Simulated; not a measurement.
# CH10Si3 at 2 levels of theory: results, times and hardware

CH10Si3 (SMILES C[SiH2][SiH2][SiH3]) has 14 atoms, and is taken here as neutral and with spin multiplicity 3, which need not be its ground state. A run at the r²SCANh-D4/def2-TZVP level (202 basis functions) needed 27 s, on 4 threads of an AMD EPYC 9R45 (Zen 5).

Neighbour distances: Si–Si 2.34 Å, Si–C 1.88 Å, Si–H 1.49 Å, C–H 1.09 Å. Single point with forces, run with an electronic-structure code. Settings: def2-TZVP (202 functions); unrestricted. r²SCANh-D4 took 27 s on 4 threads of an AMD EPYC 9R45 (Zen 5). Result: energy −912.32074 hartree, dipole 1.29 D.

Another geometry was used too. Neighbour distances: Si–Si 2.31 to 2.32 Å, Si–C 1.90 Å, Si–H 1.46 to 1.47 Å, C–H 1.09 Å. Single point, run with an electronic-structure code. Settings: def2-SVP (118 functions); unrestricted; no search from other starts. r²SCAN-D4 took 6.0 s on 2 threads of an Arm Neoverse V1. Result: energy −911.96173 hartree.

The r²SCANh-D4/def2-TZVP run was launched with `dft run in.yaml --threads 4 --pin off --events-out ev --progress --plain --max-ram 10444MiB`.

Each time is the wall time of a single run on a host shared with other jobs, which makes it rough. The program was a development build of December 2026, and later builds may differ in speed. Unless noted, its times include a search for a lower state from other starts. The results hold for the settings shown, and need not be converged.
